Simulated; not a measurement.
# What HF and r²SCAN cost for BSnSiCl

BSnSiCl (SMILES Cl[Si]1=[Sn]=[B]1) has 4 atoms, and is taken here as neutral and with spin multiplicity 1. A run at the r²SCAN-D4/def2-SVP level (76 basis functions) took 1.4 s, on 1 thread of an Intel Xeon 6975P-C (Granite Rapids). Every run below took under ten seconds.

Neighbour distances: Sn–Si 2.90 Å, B–Sn 2.11 Å, Si–Cl 2.04 Å, B–Si 1.80 Å. Single points, run with an electronic-structure code. Hardware for each run: 1 thread of an Intel Xeon 6975P-C (Granite Rapids).
- r²SCAN-D4 (def2-SVP, 76 functions; no search from other starts; core potential): 1.4 s; energy −988.53878 hartree, HOMO–LUMO gap 2.75 eV
- HF (STO-3G, 50 functions): 0.70 s; energy −6727.68102 hartree

No ratio is drawn from the two times, since the runs differ in settings.

The r²SCAN-D4/def2-SVP run was launched with `dft run input.yaml --threads 1 --pin off --max-ram 2610MiB --events-out events.jsonl --progress --plain --runs-dir runs`.

Times are wall-clock times, each measured once on a shared host, where other jobs can slow it. The times of the program are those of a development build of December 2026. Unless noted, its times include a search for a lower state from other starts. Results belong to these settings; their convergence is not shown here.
